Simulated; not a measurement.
# What r²SCAN and CCSD(T) cost for C4H6BNO2

C4H6BNO2 (SMILES CC1COB(C#N)O1) has 14 atoms, and is taken here as neutral and with spin multiplicity 1. A run at the CCSD(T)/def2-SVP level (142 basis functions) took 35 s, on 4 threads of an Arm Neoverse V1. Every run below took under a minute.

Neighbour distances include: C–O 1.43 to 1.44 Å, C–N 1.16 Å, B–O 1.36 Å, C–C 1.52 to 1.55 Å. Single points, computed with an electronic-structure code. Each one ran with 4 threads of an Arm Neoverse V1.
- MP2 (def2-TZVPP, 332 functions; 8 frozen orbitals): 8.7 s; energy −385.47054 hartree, correlation energy −1.38976 hartree
- CCSD(T) (def2-SVP, 142 functions; 8 frozen orbitals): 35 s; energy −384.85107 hartree, correlation energy −1.21537 hartree

No ratio is drawn from the two times, since the runs differ in settings.

Another geometry was used too. Neighbour distances include: C–O 1.41 to 1.42 Å, C–N 1.14 Å, B–O 1.36 Å, C–C 1.52 to 1.55 Å. Single point, run with an electronic-structure code. Settings: def2-SVP (142 functions); no search from other starts. r²SCAN-D4 took 2.1 s on 4 threads of an Arm Neoverse V1. Result: energy −385.66903 hartree.

The CCSD(T)/def2-SVP run was launched with `dft run input.yaml --threads 4 --pin off --max-ram 7830MiB --events-out events.jsonl --progress --plain --runs-dir runs`.

Times are wall-clock times, each measured once on a shared host, where other jobs can slow it. The times of the program are those of a development build of December 2026. Unless noted, its times include a search for a lower state from other starts. Results belong to these settings; their convergence is not shown here.
